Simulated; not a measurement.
# C2H2Zn at 2 levels of theory: results, times and hardware

C2H2Zn has 5 atoms, and is taken here as neutral and with spin multiplicity 1. A run at the r²SCAN-D4/def2-SVP level (69 basis functions) finished in 3.6 s, on 1 thread of an AMD EPYC (Zen 3).

Neighbour distances: Zn–C 2.33 Å, C–C 1.22 Å, C–H 1.06 Å. Single points, run with an electronic-structure code. Hardware for each run: 1 thread of an AMD EPYC (Zen 3).

| Method | Basis | Energy (hartree) | Wall time | Notes |
| --- | --- | --- | --- | --- |
| r²SCAN-D4 | def2-SVP (69 functions) | −1856.31123 | 3.6 s | no search from other starts |
| HF | STO-3G (30 functions) | −1833.00853 | 13 s |  |

No ratio is drawn from the two times, since the runs differ in settings.

The r²SCAN-D4/def2-SVP run was launched with `dft run input.yaml --threads 1 --pin off --max-ram 2610MiB --events-out events.jsonl --progress --plain --runs-dir runs`.

Each time is the wall time of a single run on a host shared with other jobs, which makes it rough. The times of the program are those of a development build of December 2026. Unless noted, its times include a search for a lower state from other starts. Results belong to these settings; their convergence is not shown here.
